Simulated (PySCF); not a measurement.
# What ωB97X-D and PBE0 cost for C7H14Ge

C7H14Ge (SMILES C=C[CH]1CC[CH2][GeH]1[CH3]) has 22 atoms, and is taken here as neutral and with spin multiplicity 1. An NMR calculation at the PBE0/pcSseg-1 level (230 basis functions) took 92 s in PySCF, on 1 thread of an Arm Neoverse N1. Every run below took under five minutes.

Neighbour distances: Ge–C 1.95 to 2.00 Å, C–C 1.34 to 1.54 Å, Ge–H 1.54 Å, C–H 1.09 to 1.11 Å. NMR calculations, run with PySCF 2.14.0 (with in-house routines). Settings: pcSseg-1 (230 functions); density fitting. Each run used 1 thread of an Arm Neoverse N1.

| Method | Mean C shielding (ppm) | Mean H shielding (ppm) | HOMO–LUMO gap (eV) | Wall time | Notes |
| --- | --- | --- | --- | --- | --- |
| PBE0 | 129.7 | 29.06 | 7.04 | 92 s | also field gradients |
| ωB97X-D | 130.4 | 29.22 | 10.61 | 1.9 min |  |

No ratio is drawn from the two times, since the runs differ in settings.

Times are wall-clock times, each measured once on a shared host, where other jobs can slow it. The results hold for the settings shown, and need not be converged.
